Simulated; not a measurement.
# C4H4O2 at 3 levels of theory: results, times and hardware

C4H4O2 (SMILES O=CC=CC=O) has 10 atoms, and is taken here as neutral and with spin multiplicity 1. A run at the CCSD(T)/def2-SVP level (104 basis functions) finished in 12 s, on 2 threads of an Arm Neoverse V1. Every run below took under a minute.

Neighbour distances: C–O 1.21 Å, C–C 1.35 to 1.48 Å, C–H 1.10 to 1.12 Å. Single points, computed with an electronic-structure code. Hardware for each run: 2 threads of an Arm Neoverse V1.

| Method | Basis | Energy (hartree) | Correlation energy (hartree) | Wall time | Notes |
| --- | --- | --- | --- | --- | --- |
| MP2 | def2-TZVPP (242 functions) | −304.68181 | −1.08014 | 6.0 s | 6 frozen orbitals |
| CCSD(T) | def2-SVP (104 functions) | −304.18899 | −0.94413 | 12 s | 6 frozen orbitals |

No ratio is drawn from the two times, since the runs differ in settings.

Another geometry was used too. Neighbour distances: C–O 1.20 Å, C–C 1.34 to 1.47 Å, C–H 1.08 to 1.10 Å. Single point, run with an electronic-structure code. Settings: def2-SVP (104 functions); no search from other starts. r²SCAN-D4 took 1.6 s on 2 threads of an Arm Neoverse V1. Result: energy −304.83053 hartree, HOMO–LUMO gap 2.46 eV.

The CCSD(T)/def2-SVP run was launched with `dft run input.yaml --threads 2 --pin off --max-ram 5220MiB --events-out events.jsonl --progress --plain --runs-dir runs`.

Each time is the wall time of a single run on a shared host, where other jobs can slow it. The program was a development build of December 2026, and later builds may differ in speed. Unless noted, its times include a search for a lower state from other starts. The results hold for the settings shown, and need not be converged.
